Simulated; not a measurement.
What PBE and RPA@PBE cost for NiF

NiF has 2 atoms, and is taken here with a charge of +1 and with spin multiplicity 3, which need not be its ground state. A run at the RPA@PBE/def2-TZVPP level (95 basis functions) needed 4.6 s, on one NVIDIA H100 GPU and 2 threads of an AMD EPYC 7R13 (Zen 3). Every run below took under a minute.

Neighbour distances: Ni–F 1.77 Å. Single points, computed with an electronic-structure code. Settings: def2-TZVPP (95 functions); unrestricted.

Method   Energy (hartree)  Correlation energy (hartree)  Wall time  Hardware                                            Notes
PBE      −1607.53392       –                             3.8 s      1 × NVIDIA H100 + 2 threads, AMD EPYC 7R13 (Zen 3)
revPBE   −1607.74162       –                             4.2 s      1 × NVIDIA H100 + 2 threads, AMD EPYC 7R13 (Zen 3)
r²SCAN   −1607.81100       –                             8.5 s      1 × NVIDIA H100 + 2 threads, AMD EPYC 7R13 (Zen 3)  also forces
HF       −1606.05742       –                             11 s       1 thread, AMD EPYC 7R13 (Zen 3)
B3LYP    −1607.90554       –                             2.2 s      1 × NVIDIA H100 + 2 threads, AMD EPYC 7R13 (Zen 3)
PBE0     −1607.52986       –                             4.9 s      1 × NVIDIA H100 + 2 threads, AMD EPYC 7R13 (Zen 3)  also forces
ωB97M-V  −1607.75635       –                             6.0 s      1 × NVIDIA H100 + 2 threads, AMD EPYC 7R13 (Zen 3)  also forces
B2PLYP   −1607.52329       –                             4.1 s      1 × NVIDIA H100 + 2 threads, AMD EPYC 7R13 (Zen 3)  10 frozen orbitals
RPA@PBE  −1606.83790       −0.91891                      4.6 s      1 × NVIDIA H100 + 2 threads, AMD EPYC 7R13 (Zen 3)  10 frozen orbitals

No ratio to PBE is drawn for the higher levels, because of different settings or searches for a lower state.

The RPA@PBE run was launched with:
    dft run in.yaml --threads 2 --pin off --events-out ev --progress --plain --max-ram 24576MiB --backend cuda --devices 0, --max-vram 18GiB

Each time is the wall time of a single run on a host shared with other jobs, which makes it rough. Other jobs may have used the GPU too. The program was a development build of December 2026, and later builds may differ in speed. Unless noted, its times include a search for a lower state from other starts. The results hold for the settings shown, and need not be converged.
